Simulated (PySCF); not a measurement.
# The cost of calculations on C4H9F3Si2

C4H9F3Si2 (SMILES C=C[SiH2]C[SiH2]C(F)(F)F) has 18 atoms, and is taken here as neutral and with spin multiplicity 1. An NMR calculation at the PBE0/pcSseg-1 level (212 basis functions) took 92 s in PySCF, on 1 thread of an Intel Xeon at 2.5 GHz.

Neighbour distances include: Si–C 1.87 to 1.93 Å, C–F 1.34 to 1.35 Å, C–C 1.34 Å, Si–H 1.49 to 1.50 Å. NMR calculations, run with PySCF 2.14.0 (with in-house routines). Settings: pcSseg-1 (212 functions); density fitting. Each run used 1 thread of an Intel Xeon at 2.5 GHz.
- B97-2: 85 s; mean C shielding 83.1 ppm, mean H shielding 27.39 ppm, HOMO–LUMO gap 7.15 eV
- PBE0 (also field gradients): 92 s; mean C shielding 81.5 ppm, mean H shielding 27.20 ppm, HOMO–LUMO gap 7.45 eV

No cost ratio is given, since the runs differ in settings.

Times are wall-clock times, each measured once on a shared host, where other jobs can slow it. The results hold for the settings shown, and need not be converged.
